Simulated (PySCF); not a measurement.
# Timings for C7H11PS: B97-2 and PBE0

C7H11PS (SMILES C#CCP(=S)(C=C)CC) has 20 atoms, and is taken here as neutral and with spin multiplicity 1. An NMR calculation at the PBE0/pcSseg-1 level (222 basis functions) took 47 s in PySCF, on 1 thread of an Arm Neoverse V1.

Neighbour distances: P–S 1.95 Å, C–P 1.81 to 1.86 Å, C–C 1.21 to 1.52 Å, C–H 1.07 to 1.10 Å. NMR calculations, run with PySCF 2.14.0 (with in-house routines). Settings: pcSseg-1 (222 functions); density fitting. Each run used 1 thread of an Arm Neoverse V1.

| Method | Mean C shielding (ppm) | Mean H shielding (ppm) | HOMO–LUMO gap (eV) | Wall time | Notes |
| --- | --- | --- | --- | --- | --- |
| B97-2 | 113.5 | 28.22 | 5.33 | 57 s |  |
| PBE0 | 112.3 | 27.91 | 6.14 | 47 s | continuum solvent, dimethylsulfoxide |

No ratio is drawn from the two times, since the runs differ in settings.

Each time is the wall time of a single run on a host shared with other jobs, which makes it rough. The results hold for the settings shown, and need not be converged.
